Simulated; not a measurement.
# How long does CCSD(T) take for Ba2O2?

Ba2O2 has 4 atoms, and is taken here as neutral and with spin multiplicity 5, which need not be its ground state. A run at the CCSD(T)/def2-TZVPP level (142 basis functions) needed 54 s, on 4 threads of an Arm Neoverse V1, building on an earlier run.

Neighbour distances: Ba–Ba 4.44 Å, Ba–O 2.37 to 2.58 Å. Single points, run with an electronic-structure code. Settings: unrestricted; no search from other starts; core potential; started from an earlier run. Hardware for each run: 4 threads of an Arm Neoverse V1.

| Method | Basis | Energy (hartree) | Correlation energy (hartree) | Wall time | Notes |
| --- | --- | --- | --- | --- | --- |
| PBE-D4 | def2-TZVP (142 functions) | −201.34237 | – | 3.2 s |  |
| B97M-V | def2-TZVP (142 functions) | −201.41747 | – | 38 s |  |
| r²SCAN-D4 | def2-TZVP (142 functions) | −201.39966 | – | 16 s |  |
| HSE06-D4 | def2-TZVP (142 functions) | −201.27047 | – | 8.5 s |  |
| PBE0-D4 | def2-TZVP (142 functions) | −201.27941 | – | 7.5 s |  |
| ωB97M-V | def2-TZVP (142 functions) | −201.24609 | – | 44 s |  |
| MP2 | def2-TZVP (142 functions) | −200.74190 | −0.70736 | 1.9 s | 2 frozen orbitals |
| RPA@PBE | def2-TZVP (142 functions) | −201.18691 | −1.27568 | 4.9 s | 2 frozen orbitals |
| CCSD(T) | def2-TZVPP (142 functions) | −200.82180 | −0.78727 | 54 s | 2 frozen orbitals |

No ratio to PBE-D4/def2-TZVP is drawn for the higher levels, because of different settings or a start from an earlier run.

The CCSD(T)/def2-TZVPP run was launched with `dft run in.yaml --threads 4 --pin off --events-out ev --progress --plain --max-ram 3916MiB`.

Each time is the wall time of a single run on a shared host, where other jobs can slow it. The program was a development build of December 2026, and later builds may differ in speed. The results hold for the settings shown, and need not be converged.
